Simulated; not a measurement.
# Hf32CO63: results and run times by method

The system is a supercell of composition Hf32CO63. A run at the HSE06 level (96 atoms, 1×1×1 shifted k mesh) needed 83 s, on one NVIDIA GB300 GPU and 8 threads of an Arm Neoverse V2. Every run below took under five minutes.

Cell: 96 atoms, edges of 10.192, 10.353 and 10.541 Å, angles of 90°, 99.6° and 90°, 11.42 Å³ per atom. Single points with forces, populations and analysis of states, computed with an electronic-structure code. Settings: a 1×1×1 shifted k mesh; no spin polarisation; symmetry off.
- PBE (plane waves to 420 eV with PAW): 12 s on one NVIDIA H100 GPU and 4 threads of an AMD EPYC 7R13 (Zen 3); gap 2.18 eV, largest force 0.257 eV/Å
- r²SCAN (plane waves to 500 eV with PAW): 16 s on one NVIDIA H100 GPU and 4 threads of an AMD EPYC 7R13 (Zen 3); gap 2.50 eV, largest force 0.367 eV/Å
- HSE06 (plane waves to 420 eV with PAW): 83 s on one NVIDIA GB300 GPU and 8 threads of an Arm Neoverse V2; gap 3.38 eV, largest force 0.249 eV/Å
- PBE0 (plane waves to 420 eV with PAW): 2.0 min on one NVIDIA H100 GPU and 4 threads of an AMD EPYC 7R13 (Zen 3); gap 4.14 eV, largest force 0.246 eV/Å

No ratio to PBE is drawn for r²SCAN, HSE06 or PBE0, because of different hardware or settings or a GPU on a shared host. From PBE to HSE06 the gap goes from 2.18 to 3.38 eV.

The HSE06 run was launched with `dft run in.yaml --threads 8 --pin off --max-ram 118750MiB --runs-dir r --events-out ev --progress --plain --backend cuda --devices 0,`.

Times are wall-clock times, each measured once on a host shared with other jobs, which makes it rough. Other jobs may have used the GPU too. The program was a development build of December 2026, and later builds may differ in speed. Gaps lie between the cell's highest filled and lowest empty level on the k mesh. The results hold for the settings shown, and need not be converged.
